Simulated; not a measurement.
# C5H7F3Si: results and run times by method

C5H7F3Si (SMILES C#C[SiH](C)CC(F)(F)F) has 16 atoms, and is taken here as neutral and with spin multiplicity 1. A run at the CCSD(T)/def2-SVP level (165 basis functions) took 6.0 min, on 2 threads of an AMD EPYC (Zen 3).

Neighbour distances include: Si–C 1.84 to 1.91 Å, C–F 1.35 to 1.36 Å, C–C 1.23 to 1.51 Å, Si–H 1.50 Å. Single points, computed with an electronic-structure code. Each one ran with 2 threads of an AMD EPYC (Zen 3).
- MP2 (def2-TZVPP, 388 functions; 13 frozen orbitals): 70 s; energy −782.53758 hartree, correlation energy −1.67116 hartree
- CCSD(T) (def2-SVP, 165 functions; 13 frozen orbitals): 6.0 min; energy −781.58300 hartree, correlation energy −1.41094 hartree

No ratio is drawn from the two times, since the runs differ in settings.

Another geometry was used too. Neighbour distances include: Si–C 1.85 to 1.92 Å, C–F 1.35 Å, C–C 1.20 to 1.49 Å, Si–H 1.47 Å. Single point, run with an electronic-structure code. Settings: def2-SVP (165 functions); no search from other starts. r²SCAN-D4 took 11 s on 2 threads of an AMD EPYC (Zen 3). Result: energy −783.00961 hartree, HOMO–LUMO gap 6.68 eV.

The CCSD(T)/def2-SVP run was launched with `dft run input.yaml --threads 2 --pin off --max-ram 5220MiB --events-out events.jsonl --progress --plain --runs-dir runs`.

Times are wall-clock times, each measured once on a shared host, where other jobs can slow it. The program was a development build of December 2026, and later builds may differ in speed. Unless noted, its times include a search for a lower state from other starts. Results belong to these settings; their convergence is not shown here.
